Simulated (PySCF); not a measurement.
# C8H10N2 at 2 levels of theory: results, times and hardware

C8H10N2 (SMILES C=Cc1cn[nH]c1C1CC1) has 20 atoms, and is taken here as neutral and with spin multiplicity 1. An NMR calculation at the PBE0/pcSseg-1 level (220 basis functions) needed 37 s in PySCF, on 1 thread of an Arm Neoverse V1. Every run below took under a minute.

Neighbour distances include: N–N 1.33 Å, C–N 1.32 to 1.36 Å, C–C 1.34 to 1.51 Å, N–H 1.01 Å. NMR calculations, run with PySCF 2.14.0 (with in-house routines). Settings: pcSseg-1 (220 functions); density fitting. Hardware for each run: 1 thread of an Arm Neoverse V1.

| Method | Mean C shielding (ppm) | Mean H shielding (ppm) | HOMO–LUMO gap (eV) | Wall time | Notes |
| --- | --- | --- | --- | --- | --- |
| PBE0 | 99.6 | 27.17 | 5.94 | 37 s | continuum solvent, dimethylsulfoxide |
| ωB97X-D | 99.2 | 27.50 | 9.38 | 47 s |  |

No ratio is drawn from the two times, since the runs differ in settings.

Each time is the wall time of a single run on a host shared with other jobs, which makes it rough. Results belong to these settings; their convergence is not shown here.
